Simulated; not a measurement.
# W4B4: results and run times by method

W4B4 has 8 atoms, and is taken here with a charge of +1 and with spin multiplicity 2. A run at the PBE0-D4/def2-TZVP level (284 basis functions) finished in 94 s, on 4 threads of an AMD EPYC 7R43 (Zen 3). Every run below took under five minutes.

Neighbour distances: W–W 2.42 to 3.72 Å, W–B 2.05 to 2.70 Å, B–B 1.65 to 1.86 Å. Single points, run with an electronic-structure code. Settings: def2-TZVP (284 functions); unrestricted; no search from other starts; core potential. Each one ran with 4 threads of an AMD EPYC 7R43 (Zen 3).
- PBE-D4 (started from an earlier run): 30 s; energy −367.55175 hartree
- r²SCAN-D4 (started from an earlier run): 76 s; energy −367.55674 hartree
- PBE0-D4: 94 s; energy −367.28866 hartree

No ratio to PBE-D4 is drawn for r²SCAN-D4 or PBE0-D4, because of different settings or a start from an earlier run.

The PBE0-D4 run was launched with `dft run in.yaml --threads 4 --pin off --events-out ev --progress --plain --max-ram 4787MiB`.

Each time is the wall time of a single run on a host shared with other jobs, which makes it rough. The times of the program are those of a development build of December 2026. Results belong to these settings; their convergence is not shown here.
